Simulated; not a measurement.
# What ωB97 and PBE0-DH cost for C2H2FNO

C2H2FNO has 7 atoms, and is taken here with a charge of +1 and with spin multiplicity 2. A run at the PBE0-DH/x2c-TZVPPall level (183 basis functions) needed 21 s, on 2 threads of an Arm Neoverse V2. Every run below took under a minute.

Neighbour distances include: C–F 1.33 Å, C–O 1.30 Å, C–N 1.25 Å, C–C 1.50 Å. Single point, run with an electronic-structure code. Settings: cc-pVTZ (178 functions); restricted open-shell. ωB97 took 10 s on 2 threads of an Arm Neoverse V2. Result: energy −306.81840 hartree.

Another geometry was used too. Neighbour distances include: C–F 1.31 Å, C–O 1.39 Å, C–N 1.27 Å, C–C 1.53 Å. No bond of normal length joins C2HFNO and H, which come within 1.23 Å. The geometry need not be a minimum. Single point with forces, run with an electronic-structure code. Settings: x2c-TZVPPall (183 functions); unrestricted; no search from other starts. PBE0-DH (5 frozen orbitals) took 21 s on 2 threads of an Arm Neoverse V2. Result: energy −306.68093 hartree.

The PBE0-DH/x2c-TZVPPall run was launched with `dft run in.yaml --threads 2 --pin off --events-out ev --progress --plain --max-ram 4352MiB`.

Each time is the wall time of a single run on a shared host, where other jobs can slow it. The times of the program are those of a development build of December 2026. Unless noted, its times include a search for a lower state from other starts. The results hold for the settings shown, and need not be converged.
